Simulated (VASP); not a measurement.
# Mg3Cd13O16: results and run times by method

The system is a periodic cell of composition Mg3Cd13O16. A run at the HSE06 level (64 atoms, 1×1×1 k mesh) needed 8.7 min in VASP, on one NVIDIA H100 GPU and 1 MPI rank on an Intel Xeon Platinum 8481C (Sapphire Rapids).

Cell: 64 atoms, edges of 9.247 Å, angles of 90°, 12.35 Å³ per atom. Single points with forces and stress, run with VASP 6.6.1. Settings: plane waves to 520 eV with PAW (Cd, Mg, O); no spin polarisation.

| Method | k mesh | Gap (eV) | Pressure (GPa) | Largest force (eV/Å) | Wall time | Hardware | Notes |
| --- | --- | --- | --- | --- | --- | --- | --- |
| PBEsol | 1×1×1 shifted | 1.28 | 1.3 | 0.104 | 28 min | 1 MPI rank, virtual AMD Turin | symmetry off; also fields on a grid |
| HSE06 | 1×1×1 | 1.15 | 2.3 | 0.137 | 8.7 min | 1 × NVIDIA H100 + 1 MPI rank, Intel Xeon Platinum 8481C (Sapphire Rapids) | PRECFOCK = Fast |

No ratio is drawn from the two times, since the runs differ in hardware and settings. The time of HSE06 includes a first step with PBE, which took 2.2 min. A busy host probably lengthened the run of PBEsol.

Each step of the HSE06 run was launched with `mpirun -np 1 vasp_gam > vasp.out`.

Each time is the wall time of a single run on a host shared with other jobs, which makes it rough. Gaps are read on the k mesh, which can miss the band edges. Results belong to these settings; their convergence is not shown here.
